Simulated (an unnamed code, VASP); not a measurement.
# How long does r²SCAN take for SnTe?

The system is a crystal of composition SnTe. A relaxation of cell and atoms at the r²SCAN level (2 atoms, 12×12×12 k mesh) needed 1.9 min in the unnamed code, on 4 threads of an Arm Neoverse V1.

Starting cell: 2 atoms, space group R3m, edges of 4.448 Å, angles of 60°, 31.11 Å³ per atom. Relaxation of cell and atoms, computed with the unnamed code. Settings: plane waves to 500 eV with PAW; a 12×12×12 k mesh; no spin polarisation. r²SCAN took 1.9 min on 4 threads of an Arm Neoverse V1. Result: relaxed volume 32.82 Å³/atom, gap 0.39 eV.

Another cell: 2 atoms, space group R-3m, edges of 4.341, 4.341 and 4.508 Å, angles of 61.2°, 118.8° and 120°, 30.58 Å³ per atom. Single point with forces and stress, computed with VASP 6.6.1. Settings: plane waves to 500 eV with PAW (Sn_d, Te); a 9×9×9 k mesh; no spin polarisation; PBE-D3(BJ). Result: no gap, pressure 1.1 GPa.

The r²SCAN run was launched with `dft run input.yaml --threads 4 --pin off --max-ram 12288MiB --backend cpu --events-out ev --progress --plain --runs-dir out`.

Times are wall-clock times, each measured once on a shared host, where other jobs can slow it. The times of the unnamed code are those of a development build of December 2026. Gaps are read on the k mesh, which can miss the band edges. The results hold for the settings shown, and need not be converged.
